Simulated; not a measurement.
The cost of calculations on C2H8CaSi

C2H8CaSi (SMILES C[SiH+][CaH-][CH3]) has 12 atoms, and is taken here as neutral and with spin multiplicity 1. A run at the r²SCAN-D4/def2-SVP level (110 basis functions) needed 2.8 s, on 2 threads of an Arm Neoverse V2. Every run below took under ten seconds.

Neighbour distances include: Ca–Si 2.92 Å, Ca–C 2.34 Å, Si–C 1.92 Å, Ca–H 1.82 Å. Single points, computed with an electronic-structure code. Each one ran with 2 threads of an Arm Neoverse V2.

Method     Basis                     Energy (hartree)  Wall time  Notes
r²SCAN-D4  def2-SVP (110 functions)  −1047.62749       2.8 s      no search from other starts
HF         STO-3G (40 functions)     −1034.86978       0.16 s

No ratio is drawn from the two times, since the runs differ in settings.

The r²SCAN-D4/def2-SVP run was launched with:
    dft run input.yaml --threads 2 --pin off --max-ram 4350MiB --events-out events.jsonl --progress --plain --runs-dir runs

Times are wall-clock times, each measured once on a shared host, where other jobs can slow it. The times of the program are those of a development build of December 2026. Unless noted, its times include a search for a lower state from other starts. The results hold for the settings shown, and need not be converged.
